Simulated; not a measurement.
# Timings for Si12N15S: PBE, HSE06 and more

The system is a supercell of composition Si12N15S. A run at the HSE06 level (28 atoms, 1×1×1 shifted k mesh) finished in 12 s, on 8 threads of an Intel Xeon 6975P-C (Granite Rapids), building on an earlier run.

Cell: 28 atoms, edges of 7.663, 7.663 and 5.852 Å, angles of 90°, 90° and 120°, 10.63 Å³ per atom. Single points with forces, run with an electronic-structure code. Settings: a 1×1×1 shifted k mesh; spin-polarised; total moment held. Each one ran with 8 threads of an Intel Xeon 6975P-C (Granite Rapids).
- PBE (plane waves to 550 eV with PAW (an earlier set)): 1.9 s; gap 0.74 eV, largest force 0.023 eV/Å, net moment 1.00 μB
- r²SCAN (plane waves to 500 eV with PAW (an earlier set)): 3.5 s; gap 1.20 eV, largest force 0.236 eV/Å, net moment 1.00 μB
- HSE06 (plane waves to 420 eV with PAW (an earlier set); started from an earlier run; also populations, field gradients and analysis of states): 12 s; gap 1.65 eV, largest force 0.208 eV/Å, net moment 1.00 μB

No ratio to PBE is drawn for r²SCAN or HSE06, since the runs differ in settings. At one k point in this cell, the results of HSE06 may be off.

The HSE06 run was launched with `dft run input.yaml --threads 8 --pin off --max-ram 19783MiB --backend cpu --events-out ev --progress --plain --runs-dir out`.

Each time is the wall time of a single run on a shared host, where other jobs can slow it. The times of the program are those of a development build of December 2026. With spin, its times can include a search for a lower state. Gaps lie between the cell's highest filled and lowest empty level on the k mesh. The 1×1×1 mesh is coarse, and a denser one would cost more. Results belong to these settings; their convergence is not shown here.
